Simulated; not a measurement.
Timings for CH8BOPSi: LDA, CCSD(T) and more

CH8BOPSi (SMILES BC[SiH2]OP) has 13 atoms, and is taken here as neutral and with spin multiplicity 1. A run at the CCSD(T)/def2-TZVPP level (289 basis functions) needed 4.4 min, on 4 threads of an Arm Neoverse V2. Every run below took under five minutes.

Neighbour distances include: P–O 1.64 Å, Si–O 1.65 Å, Si–C 1.88 Å, B–C 1.53 Å. Single points, run with an electronic-structure code. Each one ran with 4 threads of an Arm Neoverse V2.

Method     Basis                       Energy (hartree)  Correlation energy (hartree)  HOMO–LUMO gap (eV)  Dipole (D)  Wall time  Notes
LDA        def2-TZVPP (289 functions)  −770.27453        –                             3.61                –           1.9 s
BLYP-D4    def2-TZVPP (289 functions)  −773.90514        –                             3.87                –           3.0 s
B97M-V     def2-TZVPP (289 functions)  −773.77712        –                             4.43                –           13 s
r²SCAN-D4  def2-TZVPP (289 functions)  −773.81369        –                             4.40                1.95        7.0 s      also forces
HSE06-D4   def2-TZVPP (289 functions)  −773.50818        –                             5.21                –           4.8 s
LC-ωPBE    def2-TZVPP (289 functions)  −773.66237        –                             10.95               –           3.6 s
PBE0-D4    def2-TZVPP (289 functions)  −773.53076        –                             5.99                –           4.3 s
B2PLYP     def2-TZVPP (289 functions)  −773.58607        –                             –                   –           8.0 s      13 frozen orbitals
MP2        def2-QZVPP (551 functions)  −772.74405        −0.84673                      –                   –           35 s       13 frozen orbitals
RPA@PBE    def2-TZVPP (289 functions)  −773.18430        −1.38009                      –                   –           8.5 s      13 frozen orbitals
CCSD(T)    def2-TZVPP (289 functions)  −772.75375        −0.88313                      –                   –           4.4 min    13 frozen orbitals

On like hardware and at like settings, B2PLYP/def2-TZVPP took about 4.3 times as long as LDA/def2-TZVPP, RPA@PBE/def2-TZVPP about 4.6 times and CCSD(T)/def2-TZVPP about 140 times. No ratio to LDA/def2-TZVPP is drawn for r²SCAN-D4/def2-TZVPP or MP2/def2-QZVPP, since the runs differ in settings.

The CCSD(T)/def2-TZVPP run was launched with:
    dft run in.yaml --threads 4 --pin off --events-out ev --progress --plain --max-ram 10444MiB

Each time is the wall time of a single run on a shared host, where other jobs can slow it. The times of the program are those of a development build of December 2026. Unless noted, its times include a search for a lower state from other starts. Results belong to these settings; their convergence is not shown here.
